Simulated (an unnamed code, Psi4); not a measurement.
# GaH2O2Br: results and run times by method

GaH2O2Br (SMILES [OH][Ga]([OH])[Br]) has 6 atoms, and is taken here as neutral and with spin multiplicity 1. A run at the CCSD(T)/def2-TZVPP level (186 basis functions) needed 21 s in the unnamed code, on 4 threads of an AMD EPYC 9R45 (Zen 5).

Neighbour distances: Ga–Br 2.26 Å, Ga–O 1.77 Å, O–H 0.96 Å. Single points, computed with the unnamed code. Hardware for each run: 4 threads of an AMD EPYC 9R45 (Zen 5).

| Method | Basis | Energy (hartree) | Correlation energy (hartree) | HOMO–LUMO gap (eV) | Dipole (D) | Wall time | Notes |
| --- | --- | --- | --- | --- | --- | --- | --- |
| LDA | def2-TZVPP (186 functions) | −4643.19508 | – | 5.02 | – | 0.40 s |  |
| BLYP-D4 | def2-TZVPP (186 functions) | −4650.93761 | – | 4.97 | – | 0.55 s |  |
| B97M-V | def2-TZVPP (186 functions) | −4649.97366 | – | 5.75 | – | 1.9 s |  |
| r²SCAN-D4 | def2-TZVPP (186 functions) | −4650.76124 | – | 5.81 | 1.50 | 1.1 s | also forces |
| CAM-B3LYP-D4 | def2-TZVPP (186 functions) | −4651.05864 | – | 9.68 | – | 1.0 s |  |
| HSE06-D4 | def2-TZVPP (186 functions) | −4650.14607 | – | 6.66 | – | 0.96 s |  |
| PBE0-D4 | def2-TZVPP (186 functions) | −4650.14855 | – | 7.43 | – | 0.90 s |  |
| PBE-QIDH | def2-TZVPP (186 functions) | −4649.48474 | – | – | – | 1.4 s | 20 frozen orbitals |
| MP2 | def2-QZVPP (352 functions) | −4648.43785 | −1.58377 | – | – | 4.3 s | 20 frozen orbitals |
| RPA@PBE | def2-TZVPP (186 functions) | −4648.14144 | −1.45695 | – | – | 1.3 s | 20 frozen orbitals |
| CCSD(T) | def2-TZVPP (186 functions) | −4647.77119 | −1.01430 | – | – | 21 s | 20 frozen orbitals |

At the same numerical settings on the same kind of machine, PBE-QIDH/def2-TZVPP took about 0.76 times as long as B97M-V/def2-TZVPP, RPA@PBE/def2-TZVPP about 0.68 times and CCSD(T)/def2-TZVPP about 11 times. A ratio under one can come from fewer iterations or a quieter host. No ratio to B97M-V/def2-TZVPP is drawn for HSE06-D4/def2-TZVPP, PBE0-D4/def2-TZVPP or MP2/def2-QZVPP, because of different settings or a very short run.

Another geometry was used too. Neighbour distances: Ga–Br 2.25 Å, Ga–O 1.78 Å, O–H 0.96 Å. Single points, run with Psi4 1.11. Settings: density fitting. Each run used 2 threads of an AMD EPYC 7R43 (Zen 3).

| Method | Basis | Energy (hartree) | Correlation energy (hartree) | HOMO–LUMO gap (eV) | Dipole (D) | Notes |
| --- | --- | --- | --- | --- | --- | --- |
| PBE-D4 | def2-TZVPP (186 functions) | −4650.02067 | – | 5.05 | 2.88 |  |
| r²SCAN-D4 | def2-TZVPP (186 functions) | −4650.75835 | – | 5.72 | 2.99 |  |
| ωB97M-V | def2-TZVPP (186 functions) | −4650.56375 | – | 11.38 | 3.00 |  |
| MP2 | def2-QZVPP (352 functions) | −4648.43464 | −1.58365 | – | – | 20 frozen orbitals; density fitting for correlation |
| CCSD(T) | def2-TZVPP (186 functions) | −4647.76902 | −1.01523 | – | – | 20 frozen orbitals; density fitting for correlation |

No ratio to PBE-D4/def2-TZVPP is drawn for the higher levels, since the runs differ in settings.

Neighbour distances at the start: Ga–Br 2.29 Å, Ga–O 1.79 to 1.80 Å, O–H 0.98 Å. Geometry optimisations, run with the unnamed code.

| Method | Basis | Energy (hartree) | Dipole (D) | Wall time | Hardware |
| --- | --- | --- | --- | --- | --- |
| r²SCAN-D4 | def2-SVP (102 functions) | −4650.01485 | 1.71 | 45 s | 1 thread, Arm Neoverse V1 |
| PBE0-D4 | def2-TZVP (170 functions) | −4650.14539 | 1.50 | 7.0 s | 4 threads, AMD EPYC 9R45 (Zen 5) |

No cost ratio is given, since the runs differ in hardware and settings.

The CCSD(T)/def2-TZVPP (unnamed code) run was launched with `dft run in.yaml --threads 4 --pin off --events-out ev --progress --plain --max-ram 10444MiB`.

Times are wall-clock times, each measured once on a host shared with other jobs, which makes it rough. The times of the unnamed code are those of a development build of December 2026. Unless noted, its times include a search for a lower state from other starts. Results belong to these settings; their convergence is not shown here.
